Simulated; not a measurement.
# Hf32O63 at 3 levels of theory: results, times and hardware

The system is a supercell of composition Hf32O63 with a charge of −1 per cell. A run at the HSE06 level (95 atoms, 1×1×1 k mesh) finished in 1.8 min, on one NVIDIA H100 GPU and 4 threads of an AMD EPYC 7R13 (Zen 3), building on an earlier run. Every run below took under five minutes.

Cell: 95 atoms, edges of 10.589, 11.438 and 10.203 Å, angles of 90°, 90° and 62.4°, 11.53 Å³ per atom. Single points with forces, run with an electronic-structure code. Settings: spin-polarised; total moment held. Each one ran with one NVIDIA H100 GPU and 4 threads of an AMD EPYC 7R13 (Zen 3).
- PBE (plane waves to 420 eV with PAW (an earlier set); 2×2×2 shifted mesh; started from an earlier run; also populations, field gradients and analysis of states): 40 s; gap 0.49 eV, largest force 0.055 eV/Å, net moment 1.00 μB
- r²SCAN (plane waves to 500 eV with PAW (an earlier set); 1×1×1 mesh): 5.3 s; gap 0.77 eV, largest force 0.121 eV/Å, net moment 1.00 μB
- HSE06 (plane waves to 420 eV with PAW (an earlier set); 1×1×1 mesh; started from an earlier run; also populations, field gradients and analysis of states): 1.8 min; gap 1.25 eV, largest force 0.182 eV/Å, net moment 1.00 μB

No ratio to PBE is drawn for r²SCAN or HSE06, since the runs differ in settings.

Times are wall-clock times, each measured once on a host shared with other jobs, which makes it rough. Other jobs may have used the GPU too. The times of the program are those of a development build of December 2026. With spin, its times can include a search for a lower state. Gaps lie between the cell's highest filled and lowest empty level on the k mesh. The results hold for the settings shown, and need not be converged.
